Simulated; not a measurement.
# Timings for YAl: PBE and r²SCAN

The system is a crystal of composition YAl. A relaxation of cell and atoms at the r²SCAN level (2 atoms, 12×12×12 k mesh) needed 12 s, on 1 thread of an Intel Xeon 6975P-C (Granite Rapids).

Starting cell: 2 atoms, space group Pm-3m, edges of 3.599 Å, angles of 90°, 23.31 Å³ per atom. Relaxations of cell and atoms, computed with an electronic-structure code. Settings: no spin polarisation.

| Method | Basis | k mesh | Relaxed volume (Å³/atom) | Gap (eV) | Wall time | Hardware | Notes |
| --- | --- | --- | --- | --- | --- | --- | --- |
| PBE | PAW, 420 eV | 16×16×16 | 23.40 | none | 15 s | 1 thread, AMD EPYC 7R43 (Zen 3) |  |
| r²SCAN | PAW, 500 eV | 12×12×12 | 23.35 | none | 12 s | 1 thread, Intel Xeon 6975P-C (Granite Rapids) | also fields on a grid |

No cost ratio is given, since the runs differ in hardware and settings.

The r²SCAN run was launched with `dft run input.yaml --threads 1 --pin off --max-ram 2048MiB --backend cpu --events-out ev --progress --plain --runs-dir out`.

Times are wall-clock times, each measured once on a shared host, where other jobs can slow it. The times of the program are those of a development build of December 2026. Results belong to these settings; their convergence is not shown here.
